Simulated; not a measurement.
# C3H3ClO at 2 levels of theory: results, times and hardware

C3H3ClO (SMILES O=CC=CCl) has 8 atoms, and is taken here as neutral and with spin multiplicity 3, which need not be its ground state. A run at the PBE0/def2-TZVPD level (224 basis functions) took 9.9 s, on 2 threads of an Intel Xeon Platinum 8375C (Ice Lake). Every run below took under a minute.

Neighbour distances: C–Cl 1.71 Å, C–O 1.21 Å, C–C 1.34 to 1.47 Å, C–H 1.09 to 1.13 Å. Single point, computed with an electronic-structure code. Settings: def2-TZVPD (224 functions); unrestricted. PBE0 took 9.9 s on 2 threads of an Intel Xeon Platinum 8375C (Ice Lake). Result: energy −651.11838 hartree.

Another geometry was used too. Neighbour distances: C–Cl 1.70 Å, C–O 1.20 Å, C–C 1.33 to 1.46 Å, C–H 1.08 to 1.11 Å. Single point, computed with an electronic-structure code. Settings: def2-SVP (89 functions); unrestricted; no search from other starts. r²SCAN-D4 took 1.7 s on 2 threads of an Intel Xeon Platinum 8375C (Ice Lake). Result: energy −650.97808 hartree.

The PBE0/def2-TZVPD run was launched with `dft run input.yaml --threads 2 --pin off --max-ram 5220MiB --events-out events.jsonl --progress --plain --runs-dir runs`.

Each time is the wall time of a single run on a host shared with other jobs, which makes it rough. The program was a development build of December 2026, and later builds may differ in speed. Unless noted, its times include a search for a lower state from other starts. Results belong to these settings; their convergence is not shown here.
